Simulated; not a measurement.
# Ti3Bi4O12: results and run times by method

The system is a crystal of composition Ti3Bi4O12. A run at the HSE06 level (19 atoms, 4×4×2 k mesh) needed 3.7 min, on one NVIDIA H100 GPU and 2 threads of an AMD EPYC 7R13 (Zen 3). Every run below took under five minutes.

Cell: 19 atoms, space group C2/m, edges of 3.832, 3.832 and 16.548 Å, angles of 95.5°, 95.5° and 89.2°, 12.67 Å³ per atom. Single points with forces, stress and bands on a path, computed with an electronic-structure code. Settings: no spin polarisation. Hardware for each run: one NVIDIA H100 GPU and 2 threads of an AMD EPYC 7R13 (Zen 3).
- PBE (plane waves to 420 eV with PAW; 6×6×2 mesh): 23 s; gap 1.91 eV, pressure 6.3 GPa, largest force 0.373 eV/Å
- r²SCAN (plane waves to 500 eV with PAW; 6×6×2 mesh): 24 s; gap 2.28 eV, pressure 1.5 GPa, largest force 0.054 eV/Å
- HSE06 (plane waves to 420 eV with PAW; 4×4×2 mesh): 3.7 min; gap 3.29 eV, pressure −0.5 GPa, largest force 0.542 eV/Å
- PBE0 (plane waves to 420 eV with PAW; 4×4×2 mesh; also fields on a grid): 4.4 min; gap 4.02 eV, pressure −0.6 GPa, largest force 0.551 eV/Å

No ratio to PBE is drawn for r²SCAN, HSE06 or PBE0, since the runs differ in settings.

Starting cell: 19 atoms, space group C2/m, edges of 3.848, 3.848 and 16.678 Å, angles of 95.3°, 95.3° and 89.2°, 12.89 Å³ per atom. Relaxation of cell and atoms, run with an electronic-structure code. Further output: fields on a grid. Settings: plane waves to 500 eV with PAW; a 6×6×2 k mesh; no spin polarisation. r²SCAN+rVV10 took 75 s on one NVIDIA H100 GPU and 2 threads of an AMD EPYC 7R13 (Zen 3). Result: relaxed volume 12.67 Å³/atom, gap 2.28 eV.

Each time is the wall time of a single run on a host shared with other jobs, which makes it rough. Other jobs may have used the GPU too. The program was a development build of December 2026, and later builds may differ in speed. Gaps are read on the k mesh, which can miss the band edges. Results belong to these settings; their convergence is not shown here.
